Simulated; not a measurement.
Si2H2OBr2: results and run times by method

Si2H2OBr2 (SMILES Br[Si]O[SiH2]Br) has 7 atoms, and is taken here as neutral and with spin multiplicity 1. A run at the CCSD(T)/def2-SVP level (124 basis functions) finished in 26 s, on 2 threads of an Intel Xeon Platinum 8259CL (Cascade Lake).

Neighbour distances: Si–Br 2.24 to 2.32 Å, Si–O 1.65 to 1.66 Å, Si–H 1.48 Å. Single points, run with an electronic-structure code. Each run used 2 threads of an Intel Xeon Platinum 8259CL (Cascade Lake).

Method   Basis                       Energy (hartree)  Correlation energy (hartree)  HOMO–LUMO gap (eV)  Dipole (D)  Wall time  Notes
PBE0     def2-TZVPD (258 functions)  −5803.01588       –                             5.08                0.38        20 s       also forces
MP2      def2-TZVPP (239 functions)  −5799.94625       −0.99225                      –                   –           15 s       29 frozen orbitals
CCSD(T)  def2-SVP (124 functions)    −5798.87012       −0.85799                      –                   –           26 s       29 frozen orbitals

No ratio to PBE0/def2-TZVPD is drawn for MP2/def2-TZVPP or CCSD(T)/def2-SVP, since the runs differ in settings.

Another geometry was used too. Neighbour distances: Si–Br 2.21 to 2.26 Å, Si–O 1.62 Å, Si–H 1.45 Å. Single point, run with an electronic-structure code. Settings: def2-SVP (124 functions); no search from other starts. r²SCAN-D4 took 2.8 s on 2 threads of an Intel Xeon Platinum 8259CL (Cascade Lake). Result: energy −5802.89868 hartree, HOMO–LUMO gap 3.56 eV.

The CCSD(T)/def2-SVP run was launched with:
    dft run input.yaml --threads 2 --pin off --max-ram 4350MiB --events-out events.jsonl --progress --plain --runs-dir runs

Times are wall-clock times, each measured once on a shared host, where other jobs can slow it. The times of the program are those of a development build of December 2026. Unless noted, its times include a search for a lower state from other starts. Results belong to these settings; their convergence is not shown here.
